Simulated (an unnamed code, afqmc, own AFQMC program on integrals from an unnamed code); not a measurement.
# What PBE and full CI cost for AlH

AlH has 2 atoms, and is taken here with a charge of −1 and with spin multiplicity 2. A run at the full CI/aug-cc-pVDZ level (36 basis functions) took 11 s in the unnamed code, on 1 thread of an Arm Neoverse V2. Every run below took under five minutes.

Neighbour distances: Al–H 1.71 Å. The geometry need not be a minimum. Single points, run with the unnamed code.

| Method | Basis | Energy (hartree) | Correlation energy (hartree) | Wall time | Hardware | Notes |
| --- | --- | --- | --- | --- | --- | --- |
| PBE | aug-cc-pVTZ (73 functions) | −242.85325 | – | 3.9 s | 1 thread, AMD EPYC 7R13 (Zen 3) | unrestricted |
| revPBE | aug-cc-pVTZ (73 functions) | −242.94324 | – | 4.6 s | 1 thread, AMD EPYC 7R13 (Zen 3) | unrestricted |
| r²SCAN | aug-cc-pVTZ (73 functions) | −242.96066 | – | 7.5 s | 1 thread, AMD EPYC 7R13 (Zen 3) | unrestricted |
| HF | aug-cc-pVTZ (73 functions) | −242.45627 | – | 3.0 s | 1 thread, AMD EPYC 7R13 (Zen 3) | unrestricted |
| B3LYP | aug-cc-pVTZ (73 functions) | −243.01830 | – | 3.0 s | 1 thread, AMD EPYC 7R13 (Zen 3) | unrestricted |
| PBE0 | aug-cc-pVTZ (73 functions) | −242.87534 | – | 3.5 s | 1 thread, AMD EPYC 7R13 (Zen 3) | unrestricted |
| ωB97M-V | aug-cc-pVTZ (73 functions) | −242.96734 | – | 26 s | 1 thread, AMD EPYC 7R13 (Zen 3) | unrestricted |
| B2PLYP | aug-cc-pVTZ (73 functions) | −242.87076 | – | 2.2 s | 1 thread, AMD EPYC 7R13 (Zen 3) | 5 frozen orbitals; unrestricted |
| RPA@PBE | aug-cc-pVTZ (73 functions) | −242.62514 | −0.17881 | 7.5 s | 1 thread, AMD EPYC 7R13 (Zen 3) | 5 frozen orbitals; unrestricted |
| SC-NEVPT2(3,3) | aug-cc-pVDZ (36 functions) | −242.51309 | – | 1.1 s | 1 thread, Arm Neoverse V2 | frozen core; restricted open-shell |
| CCSD(T) | aug-cc-pVTZ (73 functions) | −242.55298 | −0.09970 | 8.5 s | 1 thread, AMD EPYC 7R13 (Zen 3) | 5 frozen orbitals; restricted open-shell |
| CCSDT(Q) | aug-cc-pVDZ (36 functions) | −242.53693 | −0.09102 | 4.2 s | 1 thread, Arm Neoverse V2 | 5 frozen orbitals; restricted open-shell |
| full CI | aug-cc-pVDZ (36 functions) | −242.53695 | – | 11 s | 1 thread, Arm Neoverse V2 | 5 frozen orbitals; restricted open-shell |
| full CI | aug-cc-pVDZ (36 functions) | −242.53695 | – | 35 s | 1 × NVIDIA H100 + 1 thread, AMD EPYC 7R13 (Zen 3) | 5 frozen orbitals; restricted open-shell |

No ratio to PBE/aug-cc-pVTZ is drawn for the higher levels, because of different hardware or settings or searches for a lower state. The highest filled level lies above zero in at least one run, where the extra charge is then held only by the finite basis. ⟨S²⟩ of the unrestricted determinant reaches 0.92, against 0.75 for a pure spin state. A busy host probably lengthened the run of full CI/aug-cc-pVDZ (GPU).

The geometry is the same as above. Single points, run with afqmc (an in-house AFQMC program). Settings: aug-cc-pVDZ (36 functions); unrestricted; 5 correlated electrons; integrals made beforehand.

| Method | Energy (hartree) | Hardware | Notes |
| --- | --- | --- | --- |
| AFQMC/CISD | −242.53701 | 1 thread, Intel Xeon 6975P-C (Granite Rapids) | phaseless, with the CISD trial state; statistical error 0.18 millihartree |
| AFQMC/CISD | −242.53658 | 1 × NVIDIA H100 + 2 threads, AMD EPYC 7R13 (Zen 3) | phaseless, with the CISD trial state; statistical error 0.08 millihartree |

Another geometry was used too. No bond of normal length joins Al and H, which come within 2.05 Å. The geometry need not be a minimum. Single points, run with the unnamed code. Settings: aug-cc-pVDZ (36 functions). Each one ran with 1 thread of an Arm Neoverse V2.

| Method | Energy (hartree) | Correlation energy (hartree) | Wall time | Notes |
| --- | --- | --- | --- | --- |
| PBE | −242.83576 | – | 3.2 s | unrestricted |
| MP2 | −242.49969 | −0.06587 | 0.66 s | 5 frozen orbitals; restricted open-shell |

No ratio is drawn from the two times, since the runs differ in settings. The highest filled level lies above zero in at least one run, where the extra charge is then held only by the finite basis.

The full CI/aug-cc-pVDZ (CPU) run was launched with `dft run in.yaml --threads 1 --pin off --events-out ev --progress --plain --max-ram 2393MiB`.

Each time is the wall time of a single run on a shared host, where other jobs can slow it. Other jobs may have used the GPU too. The times of the unnamed code are those of a development build of December 2026. Unless noted, its times include a search for a lower state from other starts. Results belong to these settings; their convergence is not shown here.
